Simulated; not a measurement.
How long does r²SCAN take for Cu3In?

The system is a crystal of composition Cu3In. A relaxation of cell and atoms at the r²SCAN level (4 atoms, 12×12×12 k mesh) finished in 1.9 min, on 1 thread of an Arm Neoverse V1.

Starting cell: 4 atoms, space group Pm-3m, edges of 3.799 Å, angles of 90°, 13.71 Å³ per atom. Relaxations of cell and atoms, computed with an electronic-structure code. Settings: no spin polarisation. Each run used 1 thread of an Arm Neoverse V1.

Method  Basis        k mesh    Relaxed volume (Å³/atom)  Gap (eV)  Wall time
PBE     PAW, 420 eV  4×4×4     14.40                     none      7.8 s
r²SCAN  PAW, 500 eV  12×12×12  13.82                     none      1.9 min

No cost ratio is given, since the runs differ in settings.

The r²SCAN run was launched with:
    dft run input.yaml --threads 1 --pin off --max-ram 2560MiB --backend cpu --events-out ev --progress --plain --runs-dir out

Times are wall-clock times, each measured once on a host shared with other jobs, which makes it rough. The times of the program are those of a development build of December 2026. Results belong to these settings; their convergence is not shown here.
